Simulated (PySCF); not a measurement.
# What KT2 and PBE0 cost for C8H7F

C8H7F (SMILES C=CC1=CC(=C)C1=CF) has 16 atoms, and is taken here as neutral and with spin multiplicity 1. A TDDFT calculation at the PBE0/def2-SVPD level (239 basis functions) needed 52 s in PySCF, on 1 thread of an Arm Neoverse V1. Every run below took under a minute.

Neighbour distances: C–F 1.35 Å, C–C 1.32 to 1.49 Å, C–H 1.07 to 1.08 Å. TDDFT calculations with polarisability, run with PySCF 2.14.0 (with in-house routines). Settings: def2-SVPD (239 functions); density fitting. Hardware for each run: 1 thread of an Arm Neoverse V1.

| Method | Lowest singlet excitation (eV) | HOMO–LUMO gap (eV) | Wall time | Notes |
| --- | --- | --- | --- | --- |
| KT2 | 3.64 | 3.04 | 58 s | 6 singlets and 2 triplets |
| PBE0 | 4.24 | 4.74 | 52 s | 6 singlets and 2 triplets; also fields on a grid |

No ratio is drawn from the two times, since the runs differ in settings.

Each time is the wall time of a single run on a host shared with other jobs, which makes it rough. The results hold for the settings shown, and need not be converged.
